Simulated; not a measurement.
What LDA and CCSD(T) cost for CH6AlNO

CH6AlNO has 10 atoms, and is taken here as neutral and with spin multiplicity 1. A run at the CCSD(T)/def2-TZVPP level (219 basis functions) took 2.7 min, on 2 threads of an Arm Neoverse N1. Every run below took under five minutes.

Neighbour distances include: Al–O 2.01 Å, Al–N 1.77 Å, Al–C 1.94 Å, C–O 1.51 Å. Single points, run with an electronic-structure code. Each run used 2 threads of an Arm Neoverse N1.

Method     Basis                       Energy (hartree)  Correlation energy (hartree)  HOMO–LUMO gap (eV)  Dipole (D)  Wall time  Notes
LDA        def2-TZVPP (219 functions)  −411.78535        –                             4.80                –           2.5 s
revPBE-D4  def2-TZVPP (219 functions)  −414.12981        –                             4.82                –           4.4 s
B97M-V     def2-TZVPP (219 functions)  −414.13448        –                             5.44                –           20 s
r²SCAN-D4  def2-TZVPP (219 functions)  −414.10399        –                             5.66                1.64        11 s       also forces
HSE06-D4   def2-TZVPP (219 functions)  −413.90054        –                             6.32                –           7.0 s
LC-ωPBE    def2-TZVPP (219 functions)  −414.04120        –                             12.11               –           5.5 s
PBE0-D4    def2-TZVPP (219 functions)  −413.91586        –                             7.10                –           6.0 s
B2PLYP     def2-TZVPP (219 functions)  −413.97620        –                             –                   –           10 s       8 frozen orbitals
MP2        def2-QZVPP (421 functions)  −413.47529        −0.76824                      –                   –           39 s       8 frozen orbitals
RPA@PBE    def2-TZVPP (219 functions)  −413.81422        −1.16851                      –                   –           12 s       8 frozen orbitals
CCSD(T)    def2-TZVPP (219 functions)  −413.46543        −0.77436                      –                   –           2.7 min    8 frozen orbitals

On like hardware and at like settings, B2PLYP/def2-TZVPP took about 4.1 times as long as LDA/def2-TZVPP, RPA@PBE/def2-TZVPP about 4.7 times and CCSD(T)/def2-TZVPP about 65 times. No ratio to LDA/def2-TZVPP is drawn for r²SCAN-D4/def2-TZVPP or MP2/def2-QZVPP, since the runs differ in settings.

The CCSD(T)/def2-TZVPP run was launched with:
    dft run in.yaml --threads 2 --pin off --events-out ev --progress --plain --max-ram 4352MiB

Each time is the wall time of a single run on a host shared with other jobs, which makes it rough. The times of the program are those of a development build of December 2026. Unless noted, its times include a search for a lower state from other starts. The results hold for the settings shown, and need not be converged.
